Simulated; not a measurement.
# What PBEsol and ωB97M-V cost for CH2ClFOTe

CH2ClFOTe (SMILES OC(F)(Cl)[TeH]) has 7 atoms, and is taken here as neutral and with spin multiplicity 3, which need not be its ground state. A run at the ωB97M-V/def2-mTZVP level (126 basis functions) needed 28 s, on 4 threads of an Intel Xeon 6975P-C (Granite Rapids). Every run below took under a minute.

Neighbour distances include: C–Te 2.20 Å, C–Cl 1.76 Å, C–F 1.36 Å, C–O 1.36 Å. Single point, run with an electronic-structure code. Settings: def2-SVP (96 functions); restricted open-shell; core potential. PBEsol took 4.5 s on 4 threads of an Intel Xeon 6975P-C (Granite Rapids). Result: energy −940.08140 hartree.

Another geometry was used too. Neighbour distances include: Te–Cl 2.82 Å, Te–O 2.47 Å, C–Te 1.76 Å, C–Cl 1.19 Å. No bond of normal length joins CHClOTe, F and H, which come within 1.70 Å. The geometry need not be a minimum. Single point, computed with an electronic-structure code. Settings: def2-mTZVP (126 functions); unrestricted; scalar-relativistic; core potential. ωB97M-V took 28 s on 4 threads of an Intel Xeon 6975P-C (Granite Rapids). Result: energy −942.91401 hartree.

The ωB97M-V/def2-mTZVP run was launched with `dft run in.yaml --threads 4 --pin off --events-out ev --progress --plain --max-ram 10444MiB`.

Times are wall-clock times, each measured once on a shared host, where other jobs can slow it. The program was a development build of December 2026, and later builds may differ in speed. Unless noted, its times include a search for a lower state from other starts. The results hold for the settings shown, and need not be converged.
